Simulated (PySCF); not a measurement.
How long does ωB97X take for C8H14N?

C8H14N (SMILES CC#[N+]C(C)(C)C1CC1) has 23 atoms, and is taken here with a charge of +1 and with spin multiplicity 1. A run at the ωB97X-D3(BJ)/ma-def2-SVP level (232 basis functions) needed 23 s in PySCF, on 1 thread of an Arm Neoverse V2. Every run below took under a minute.

Neighbour distances: C–N 1.15 to 1.46 Å, C–C 1.44 to 1.53 Å, C–H 1.09 to 1.10 Å. Single points, run with PySCF 2.14.0 (with in-house routines). Settings: density fitting. Each one ran with 1 thread of an Arm Neoverse V2.

Method            Basis                        Energy (hartree)  HOMO–LUMO gap (eV)  Wall time  Notes
CAM-B3LYP-D3(BJ)  pcseg-1 (196 functions)      −367.46950        9.53                17 s
ωB97X-D3(BJ)      ma-def2-SVP (232 functions)  −367.76039        12.37               23 s       continuum solvent, methanol

No ratio is drawn from the two times, since the runs differ in settings.

Each time is the wall time of a single run on a shared host, where other jobs can slow it. Results belong to these settings; their convergence is not shown here.
